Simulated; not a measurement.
# Cu3Sn2: results and run times by method

Cu3Sn2 has 5 atoms, and is taken here with a charge of +1 and with spin multiplicity 1. A run at the CCSD(T)/def2-SVP level (145 basis functions) needed 62 s, on 4 threads of an Arm Neoverse V1, building on an earlier run. Every run below took under five minutes.

Neighbour distances: Sn–Sn 3.12 Å, Cu–Sn 2.63 to 2.77 Å, Cu–Cu 2.42 Å. Single points, computed with an electronic-structure code. Settings: no search from other starts; core potential; started from an earlier run. Each one ran with 4 threads of an Arm Neoverse V1.

| Method | Basis | Energy (hartree) | Correlation energy (hartree) | HOMO–LUMO gap (eV) | Wall time | Notes |
| --- | --- | --- | --- | --- | --- | --- |
| PBE-D4 | def2-TZVP (235 functions) | −5349.39257 | – | 0.83 | 6.5 s | also forces |
| r²SCAN-D4 | def2-TZVP (235 functions) | −5350.21791 | – | 0.97 | 12 s |  |
| B3LYP-D4 | def2-TZVP (235 functions) | −5350.38674 | – | 1.88 | 12 s |  |
| PBE0-D4 | def2-TZVP (235 functions) | −5349.36823 | – | 2.14 | 14 s |  |
| ωB97M-V | def2-TZVP (235 functions) | −5349.70379 | – | 5.44 | 45 s |  |
| MP2 | def2-TZVP (235 functions) | −5345.32328 | −1.96658 | – | 13 s | 35 frozen orbitals |
| CCSD(T) | def2-SVP (145 functions) | −5343.79087 | −1.12619 | – | 62 s | 35 frozen orbitals |

No ratio to PBE-D4/def2-TZVP is drawn for the higher levels, since the runs differ in settings.

The CCSD(T)/def2-SVP run was launched with `dft run in.yaml --threads 4 --pin off --events-out ev --progress --plain --max-ram 4787MiB`.

Times are wall-clock times, each measured once on a shared host, where other jobs can slow it. The program was a development build of December 2026, and later builds may differ in speed. The results hold for the settings shown, and need not be converged.
